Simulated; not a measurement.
# Timings for SiBrCl3: PBE, PBE0 and more

SiBrCl3 has 5 atoms, and is taken here as neutral and with spin multiplicity 3, which need not be its ground state. A run at the PBE0-D4/def2-TZVP level (196 basis functions) took 40 s, on 4 threads of an Arm Neoverse V1.

Neighbour distances: Si–Br 2.20 Å, Si–Cl 2.04 Å. Single points, run with an electronic-structure code. Settings: def2-TZVP (196 functions); unrestricted; no search from other starts. Each one ran with 4 threads of an Arm Neoverse V1.

| Method | Energy (hartree) | Wall time | Notes |
| --- | --- | --- | --- |
| PBE-D4 | −4243.21444 | 14 s | started from an earlier run |
| r²SCAN-D4 | −4244.16197 | 64 s | started from an earlier run |
| PBE0-D4 | −4243.41984 | 40 s |  |

No ratio to PBE-D4 is drawn for r²SCAN-D4 or PBE0-D4, because of different settings or a start from an earlier run.

The PBE0-D4 run was launched with `dft run in.yaml --threads 4 --pin off --events-out ev --progress --plain --max-ram 3916MiB`.

Times are wall-clock times, each measured once on a shared host, where other jobs can slow it. The times of the program are those of a development build of December 2026. The results hold for the settings shown, and need not be converged.
